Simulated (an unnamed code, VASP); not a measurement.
Si6C5: results and run times by method

The system is a slab of composition Si6C5. A relaxation of the atoms at the r²SCAN level (11 atoms, 9×9×1 k mesh) took 3.2 min in the unnamed code, on 1 thread of an AMD EPYC 7R43 (Zen 3).

Cell: 11 atoms, edges of 3.097, 3.097 and 25.949 Å, angles of 90°. Single point with forces and stress, computed with VASP 6.6.1. Settings: plane waves to 520 eV with PAW (C, Si); a 9×9×1 k mesh; no spin polarisation; PBE. Result: gap 0.30 eV.

Another structure of this composition, at the start: 11 atoms, edges of 3.080, 3.080 and 25.891 Å, angles of 90°. Relaxation of the atoms, run with the unnamed code. Further output: fields on a grid. Settings: plane waves to 500 eV with PAW; a 9×9×1 k mesh; no spin polarisation. r²SCAN took 3.2 min on 1 thread of an AMD EPYC 7R43 (Zen 3). Result: gap 0.48 eV.

The r²SCAN run was launched with:
    dft run input.yaml --threads 1 --pin off --max-ram 2560MiB --backend cpu --events-out ev --progress --plain --runs-dir out

Each time is the wall time of a single run on a shared host, where other jobs can slow it. The times of the unnamed code are those of a development build of December 2026. Gaps lie between the cell's highest filled and lowest empty level on the k mesh. The results hold for the settings shown, and need not be converged.
